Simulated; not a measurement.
# What HF and r²SCAN cost for ZnSiNH5S

ZnSiNH5S has 9 atoms, and is taken here as neutral and with spin multiplicity 1. A run at the r²SCAN-D4/def2-SVP level (106 basis functions) finished in 2.4 s, on 2 threads of an Arm Neoverse V1. Every run below took under ten seconds.

Neighbour distances: Zn–Si 2.44 Å, Si–S 2.01 Å, Si–H 1.46 to 1.47 Å, N–H 1.01 to 1.02 Å. No bond of normal length joins NH3 and ZnSiH2S, which come within 2.36 Å. Single points, computed with an electronic-structure code. Each run used 2 threads of an Arm Neoverse V1.

| Method | Basis | Energy (hartree) | Wall time | Notes |
| --- | --- | --- | --- | --- |
| r²SCAN-D4 | def2-SVP (106 functions) | −2524.24176 | 2.4 s | no search from other starts |
| HF | STO-3G (46 functions) | −2492.61258 | 1.9 s |  |

No ratio is drawn from the two times, since the runs differ in settings.

The r²SCAN-D4/def2-SVP run was launched with `dft run input.yaml --threads 2 --pin off --max-ram 4350MiB --events-out events.jsonl --progress --plain --runs-dir runs`.

Times are wall-clock times, each measured once on a host shared with other jobs, which makes it rough. The program was a development build of December 2026, and later builds may differ in speed. Unless noted, its times include a search for a lower state from other starts. The results hold for the settings shown, and need not be converged.
